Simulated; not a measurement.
# GaB2H3O: results and run times by method

GaB2H3O has 7 atoms, and is taken here as neutral and with spin multiplicity 1. A run at the r²SCAN-D4/def2-SVP level (89 basis functions) needed 0.97 s, on 2 threads of an Intel Xeon Platinum 8375C (Ice Lake). Every run below took under ten seconds.

Neighbour distances: B–O 1.38 Å, B–B 1.53 Å, B–H 1.16 Å. No bond of normal length joins B2H2O, Ga and H, which come within 1.99 Å. Single points, run with an electronic-structure code. Each run used 2 threads of an Intel Xeon Platinum 8375C (Ice Lake).
- r²SCAN-D4 (def2-SVP, 89 functions; no search from other starts): 0.97 s; energy −2051.06682 hartree, HOMO–LUMO gap 1.23 eV
- HF (STO-3G, 36 functions): 0.85 s; energy −2025.03677 hartree

No ratio is drawn from the two times, since the runs differ in settings.

The r²SCAN-D4/def2-SVP run was launched with `dft run input.yaml --threads 2 --pin off --max-ram 4350MiB --events-out events.jsonl --progress --plain --runs-dir runs`.

Each time is the wall time of a single run on a host shared with other jobs, which makes it rough. The times of the program are those of a development build of December 2026. Unless noted, its times include a search for a lower state from other starts. The results hold for the settings shown, and need not be converged.
